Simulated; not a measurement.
# How long does r²SCAN take for Ge5Si3O16?

The system is a periodic cell of composition Ge5Si3O16. A run at the r²SCAN level (72 atoms, 1×1×1 shifted k mesh) took 39 s, on 7 threads of an Arm Neoverse V2.

Starting cell: 72 atoms, space group P1, edges of 8.678, 8.678 and 8.418 Å, angles of 90°, 8.81 Å³ per atom. Relaxation of the atoms and part of the cell, run with an electronic-structure code. Further output: populations. Settings: plane waves to 420 eV with PAW; a 1×1×1 shifted k mesh; no spin polarisation; symmetry off. PBEsol took 80 s on 7 threads of an Arm Neoverse V2. Result: relaxed volume 8.82 Å³/atom, gap 3.61 eV.

Another cell: 72 atoms, space group P1, edges of 8.679, 8.684 and 8.428 Å, angles of 90°, 8.82 Å³ per atom. Single point with forces, populations and analysis of states, computed with an electronic-structure code. Settings: plane waves to 500 eV with PAW; a 1×1×1 shifted k mesh; no spin polarisation; symmetry off. r²SCAN took 39 s on 7 threads of an Arm Neoverse V2. Result: gap 4.39 eV, largest force 0.125 eV/Å.

The r²SCAN run was launched with `dft run in.yaml --threads 7 --pin off --max-ram 13300MiB --runs-dir r --events-out ev --progress --plain`.

Each time is the wall time of a single run on a host shared with other jobs, which makes it rough. The program was a development build of December 2026, and later builds may differ in speed. Gaps are read on the k mesh, which can miss the band edges. The 1×1×1 mesh is coarse, and a denser one would cost more. Results belong to these settings; their convergence is not shown here.
